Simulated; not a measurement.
# C8H12O4Si: results and run times by method

C8H12O4Si has 25 atoms, and is taken here with a charge of +1 and with spin multiplicity 2. A run at the PBE0-D4/def2-SVP level (246 basis functions) took 20 s, on 4 threads of an Arm Neoverse V2.

Neighbour distances include: Si–O 1.73 to 1.74 Å, Si–C 1.86 Å, C–O 1.22 to 1.36 Å, C–C 1.35 to 1.51 Å. Single points, computed with an electronic-structure code. Settings: def2-SVP (246 functions); unrestricted; no search from other starts. Hardware for each run: 4 threads of an Arm Neoverse V2.

| Method | Energy (hartree) | Wall time | Notes |
| --- | --- | --- | --- |
| LDA | −895.50040 | 4.7 s | started from an earlier run |
| PBE-D4 | −900.84915 | 9.0 s | started from an earlier run |
| PBE0-D4 | −900.87512 | 20 s |  |

No ratio to PBE-D4 is drawn for PBE0-D4, since the runs differ in settings.

The PBE0-D4 run was launched with `dft run in.yaml --threads 4 --pin off --events-out ev --progress --plain --max-ram 6963MiB`.

Times are wall-clock times, each measured once on a shared host, where other jobs can slow it. The times of the program are those of a development build of December 2026. Results belong to these settings; their convergence is not shown here.
